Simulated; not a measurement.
Ga2Cl4F2: results and run times by method

Ga2Cl4F2 has 8 atoms, and is taken here with a charge of +1 and with spin multiplicity 2. A run at the PBE0-D4/def2-TZVP level (306 basis functions) needed 48 s, on 4 threads of an Arm Neoverse V2. Every run below took under five minutes.

Neighbour distances: Ga–Ga 2.98 Å, Ga–Cl 2.13 Å, Ga–F 1.94 Å. Single points, computed with an electronic-structure code. Settings: def2-TZVP (306 functions); unrestricted; no search from other starts. Each one ran with 4 threads of an Arm Neoverse V2.

Method      Energy (hartree)  Wall time  Notes
PBE-D4      −5888.80718       26 s       started from an earlier run
PBE0-D4     −5889.00413       48 s
r²SCANh-D4  −5890.05354       88 s       started from an earlier run

No ratio to PBE-D4 is drawn for PBE0-D4 or r²SCANh-D4, because of different settings or a start from an earlier run.

The PBE0-D4 run was launched with:
    dft run in.yaml --threads 4 --pin off --events-out ev --progress --plain --max-ram 4787MiB

Times are wall-clock times, each measured once on a shared host, where other jobs can slow it. The program was a development build of December 2026, and later builds may differ in speed. Results belong to these settings; their convergence is not shown here.
